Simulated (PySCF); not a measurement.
# C6H7FN at 2 levels of theory: results, times and hardware

C6H7FN (SMILES [NH2+]=C1C=CCC(F)=C1) has 15 atoms, and is taken here with a charge of +1 and with spin multiplicity 1. A run at the ωB97X-D3(BJ)/def2-TZVP level (290 basis functions) took 18 s in PySCF, on 1 thread of an Intel Xeon 6975P-C (Granite Rapids). Every run below took under a minute.

Neighbour distances include: C–F 1.30 Å, C–N 1.32 Å, C–C 1.35 to 1.48 Å, N–H 1.02 Å. Single points, run with PySCF 2.14.0 (with in-house routines). Settings: density fitting. Each run used 1 thread of an Intel Xeon 6975P-C (Granite Rapids).
- r²SCAN-D3(BJ) (ma-def2-SVP, 179 functions): 22 s; energy −386.71150 hartree, HOMO–LUMO gap 3.92 eV
- ωB97X-D3(BJ) (def2-TZVP, 290 functions; continuum solvent, chloroform): 18 s; energy −387.54849 hartree, HOMO–LUMO gap 9.94 eV

No cost ratio is given, since the runs differ in settings.

Times are wall-clock times, each measured once on a host shared with other jobs, which makes it rough. The results hold for the settings shown, and need not be converged.
